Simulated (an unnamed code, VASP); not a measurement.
# Cs2SrS2: results and run times by method

The system is a crystal of composition Cs2SrS2. A relaxation of cell and atoms at the r²SCAN+rVV10 level (10 atoms, 4×4×4 k mesh) needed 2.8 min in the unnamed code, on 4 threads of an Arm Neoverse V1.

Starting cell: 10 atoms, space group Ibam, edges of 8.642 Å, angles of 125.5°, 77.8° and 129.2°, 39.51 Å³ per atom. Relaxation of cell and atoms, computed with the unnamed code. Settings: plane waves to 500 eV with PAW; a 4×4×4 k mesh; no spin polarisation. r²SCAN+rVV10 took 2.8 min on 4 threads of an Arm Neoverse V1. Result: relaxed volume 40.05 Å³/atom, gap 2.79 eV.

The cell is the same as at the start above. Single point with forces and stress, run with VASP 6.6.1. Settings: plane waves to 500 eV with PAW (Cs_sv, S, Sr_sv); a 4×4×4 k mesh; no spin polarisation; PBEsol, with 1 MPI rank on an AMD EPYC (Zen 5). Result: gap 2.24 eV, pressure 0.1 GPa, largest force 0.024 eV/Å.

The r²SCAN+rVV10 run was launched with `dft run input.yaml --threads 4 --pin off --max-ram 4608MiB --backend cpu --events-out ev --progress --plain --runs-dir out`.

Each time is the wall time of a single run on a host shared with other jobs, which makes it rough. The times of the unnamed code are those of a development build of December 2026. Gaps are read on the k mesh, which can miss the band edges. The results hold for the settings shown, and need not be converged.
